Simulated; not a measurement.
# How long does PBE0 take for Al4P4H14?

Al4P4H14 has 22 atoms, and is taken here with a charge of −1 and with spin multiplicity 2. A run at the PBE0-D4/def2-TZVP level (380 basis functions) took 26 s, on one NVIDIA H100 GPU and 2 threads of an AMD EPYC 7R13 (Zen 3). Every run below took under a minute.

Neighbour distances: Al–P 2.40 to 2.50 Å, P–H 1.42 to 1.43 Å, Al–H 1.59 Å. Single points, computed with an electronic-structure code. Settings: def2-TZVP (380 functions); unrestricted; no search from other starts. Each run used one NVIDIA H100 GPU and 2 threads of an AMD EPYC 7R13 (Zen 3).

| Method | Energy (hartree) | Wall time | Notes |
| --- | --- | --- | --- |
| PBE-D4 | −2342.58062 | 12 s | started from an earlier run |
| PBE0-D4 | −2342.80417 | 26 s |  |

No ratio is drawn from the two times, since the runs differ in settings. The highest filled level lies above zero in at least one run, where the extra charge is then held only by the finite basis.

The PBE0-D4 run was launched with `dft run in.yaml --threads 2 --pin off --events-out ev --progress --plain --max-ram 32768MiB --backend cuda --devices 0, --max-vram 18GiB`.

Each time is the wall time of a single run on a shared host, where other jobs can slow it. Other jobs may have used the GPU too. The times of the program are those of a development build of December 2026. The results hold for the settings shown, and need not be converged.
